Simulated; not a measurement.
# The cost of calculations on FeSb2

The system is a crystal of composition FeSb2. A run at the HSE06 level (6 atoms, 4×4×8 k mesh) needed 16 min, on 8 threads of an Arm Neoverse V2.

Cell: 6 atoms, space group Pnnm, edges of 5.823, 6.523 and 3.194 Å, angles of 90°, 20.22 Å³ per atom. Single points, computed with an electronic-structure code. Settings: no spin polarisation.
- PBE (plane waves to 420 eV with PAW; 5×5×9 mesh; also forces and stress): 9.1 s on 2 threads of an Arm Neoverse V1; gap 0.11 eV, pressure 0.0 GPa, largest force 0.279 eV/Å
- r²SCAN (plane waves to 500 eV with PAW (an earlier set); 5×4×9 mesh; also forces and stress): 32 s on 2 threads of an Arm Neoverse V1; gap 0.31 eV, pressure −2.1 GPa, largest force 0.184 eV/Å
- HSE06 (plane waves to 420 eV with PAW; 4×4×8 mesh; also bands on a path and fields on a grid): 16 min on 8 threads of an Arm Neoverse V2; gap 0.86 eV

No ratio to PBE is drawn for r²SCAN or HSE06, since the runs differ in hardware or settings.

The starting cell is the same as above. Relaxations of cell and atoms, computed with an electronic-structure code. Settings: a 5×4×8 k mesh; spin-polarised.
- revPBE (plane waves to 420 eV with PAW): 57 s on 2 threads of an AMD EPYC 9R45 (Zen 5); relaxed volume 21.15 Å³/atom, no gap, net moment 2.06 μB
- r²SCAN (plane waves to 500 eV with PAW; also fields on a grid): 8.0 min on 2 threads of an Arm Neoverse V2; relaxed volume 20.97 Å³/atom, no gap, net moment 2.61 μB

No ratio is drawn from the two times, since the runs differ in hardware and settings.

The HSE06 run was launched with `dft run input.yaml --threads 8 --pin off --max-ram 22528MiB --backend cpu --events-out ev --progress --plain --runs-dir out`.

Each time is the wall time of a single run on a host shared with other jobs, which makes it rough. The program was a development build of December 2026, and later builds may differ in speed. With spin, its times can include a search for a lower state. Gaps are read on the k mesh, which can miss the band edges. Some runs may not have reached the lowest state. Results belong to these settings; their convergence is not shown here.
